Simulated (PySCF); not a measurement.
# What HCTH407 and PBE0 cost for C5H5N3O

C5H5N3O (SMILES C=CC=Nc1ncno1) has 14 atoms, and is taken here as neutral and with spin multiplicity 1. An NMR calculation at the PBE0/pcSseg-1 level (178 basis functions) took 26 s in PySCF, on 1 thread of an Arm Neoverse V2. Every run below took under a minute.

Neighbour distances include: N–O 1.36 Å, C–O 1.34 Å, C–N 1.27 to 1.35 Å, C–C 1.33 to 1.44 Å. NMR calculations, run with PySCF 2.14.0 (with in-house routines). Settings: density fitting. Hardware for each run: 1 thread of an Arm Neoverse V2.

| Method | Basis | Mean C shielding (ppm) | Mean H shielding (ppm) | HOMO–LUMO gap (eV) | Wall time | Notes |
| --- | --- | --- | --- | --- | --- | --- |
| HCTH407 | pcSseg-0 (91 functions) | 27.2 | 25.45 | 3.01 | 7.3 s | continuum solvent, dichloromethane |
| CAM-B3LYP | pcSseg-1 (178 functions) | 17.7 | 24.09 | 7.50 | 28 s | continuum solvent, dimethylsulfoxide; also field gradients |
| PBE0 | pcSseg-1 (178 functions) | 26.7 | 24.33 | 4.88 | 26 s | also field gradients and a triplet excitation |

No ratio to HCTH407/pcSseg-0 is drawn for CAM-B3LYP/pcSseg-1 or PBE0/pcSseg-1, since the runs differ in settings.

Times are wall-clock times, each measured once on a host shared with other jobs, which makes it rough. Results belong to these settings; their convergence is not shown here.
